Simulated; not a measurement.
# How long does CCSD(T) take for C7H12?

C7H12 has 19 atoms, and is taken here with a charge of +1 and with spin multiplicity 2. A run at the CCSD(T)/def2-TZVPP level (385 basis functions) took 2.5 min, on one NVIDIA H100 GPU and 2 threads of an AMD EPYC 7R13 (Zen 3).

Neighbour distances: C–C 1.50 to 1.53 Å, C–H 1.08 to 1.10 Å. Single points, computed with an electronic-structure code. Settings: unrestricted. Each run used one NVIDIA H100 GPU and 2 threads of an AMD EPYC 7R13 (Zen 3).

| Method | Basis | Energy (hartree) | Correlation energy (hartree) | Wall time | Notes |
| --- | --- | --- | --- | --- | --- |
| PBE-D4 | def2-TZVPP (385 functions) | −273.34907 | – | 11 s |  |
| r²SCAN-D4 | def2-TZVPP (385 functions) | −273.55035 | – | 10 s |  |
| B3LYP-D4 | def2-TZVPP (385 functions) | −273.73890 | – | 7.5 s |  |
| PBE0-D4 | def2-TZVPP (385 functions) | −273.38979 | – | 9.0 s |  |
| ωB97M-V | def2-TZVPP (385 functions) | −273.56118 | – | 13 s |  |
| B2PLYP | def2-TZVPP (385 functions) | −273.44048 | – | 8.0 s | 7 frozen orbitals |
| MP2 | def2-QZVPP (759 functions) | −273.05535 | −1.21849 | 18 s | 7 frozen orbitals |
| CCSD(T) | def2-TZVPP (385 functions) | −273.09093 | −1.26647 | 2.5 min | 7 frozen orbitals |

No ratio to PBE-D4/def2-TZVPP is drawn for the higher levels, because of different settings or searches for a lower state.

The CCSD(T)/def2-TZVPP run was launched with `dft run in.yaml --threads 2 --pin off --events-out ev --progress --plain --max-ram 32768MiB --backend cuda --devices 0, --max-vram 18GiB`.

Times are wall-clock times, each measured once on a host shared with other jobs, which makes it rough. Other jobs may have used the GPU too. The program was a development build of December 2026, and later builds may differ in speed. Unless noted, its times include a search for a lower state from other starts. The results hold for the settings shown, and need not be converged.
